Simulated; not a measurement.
# C2H5ClO2: results and run times by method

C2H5ClO2 has 10 atoms, and is taken here with a charge of −1 and with spin multiplicity 2. A run at the MP2/def2-TZVPD level (245 basis functions) took 56 s, on 4 threads of an Arm Neoverse V2. Every run below took under a minute.

Neighbour distances: C–Cl 1.80 Å, C–O 1.37 to 1.42 Å, O–H 0.97 Å, C–H 1.09 to 1.10 Å. Single points with forces, computed with an electronic-structure code. Settings: unrestricted. Hardware for each run: 4 threads of an Arm Neoverse V2.
- SVWN5 (aug-cc-pVDZ, 164 functions; no search from other starts): 6.5 s; energy −686.59822 hartree
- MP2 (def2-TZVPD, 245 functions; 9 frozen orbitals): 56 s; energy −688.91990 hartree, correlation energy −1.01066 hartree

No cost ratio is given, since the runs differ in settings.

The MP2/def2-TZVPD run was launched with `dft run in.yaml --threads 4 --pin off --events-out ev --progress --plain --max-ram 10444MiB`.

Each time is the wall time of a single run on a host shared with other jobs, which makes it rough. The program was a development build of December 2026, and later builds may differ in speed. Unless noted, its times include a search for a lower state from other starts. The results hold for the settings shown, and need not be converged.
